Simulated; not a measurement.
# C2H3AlGe at 2 levels of theory: results, times and hardware

C2H3AlGe (SMILES [CH]1=[C]2[AlH2-][Ge+]12) has 7 atoms, and is taken here as neutral and with spin multiplicity 3, which need not be its ground state. A run at the PBE0/def2-TZVPD level (198 basis functions) took 11 s, on 2 threads of an Arm Neoverse V2. Every run below took under a minute.

Neighbour distances include: Al–Ge 2.78 Å, Ge–C 1.95 to 2.13 Å, Al–C 1.92 Å, C–C 1.31 Å. Single point, run with an electronic-structure code. Settings: def2-TZVPD (198 functions); unrestricted. PBE0 took 11 s on 2 threads of an Arm Neoverse V2. Result: energy −2396.86480 hartree.

Another geometry was used too. Neighbour distances include: Al–Ge 2.76 Å, Ge–C 1.94 to 2.18 Å, Al–C 1.96 Å, C–C 1.32 Å. Single point, computed with an electronic-structure code. Settings: def2-SVP (93 functions); unrestricted; no search from other starts. r²SCAN-D4 took 3.6 s on 2 threads of an Arm Neoverse V2. Result: energy −2396.82640 hartree.

The PBE0/def2-TZVPD run was launched with `dft run input.yaml --threads 2 --pin off --max-ram 4350MiB --events-out events.jsonl --progress --plain --runs-dir runs`.

Each time is the wall time of a single run on a host shared with other jobs, which makes it rough. The times of the program are those of a development build of December 2026. Unless noted, its times include a search for a lower state from other starts. Results belong to these settings; their convergence is not shown here.
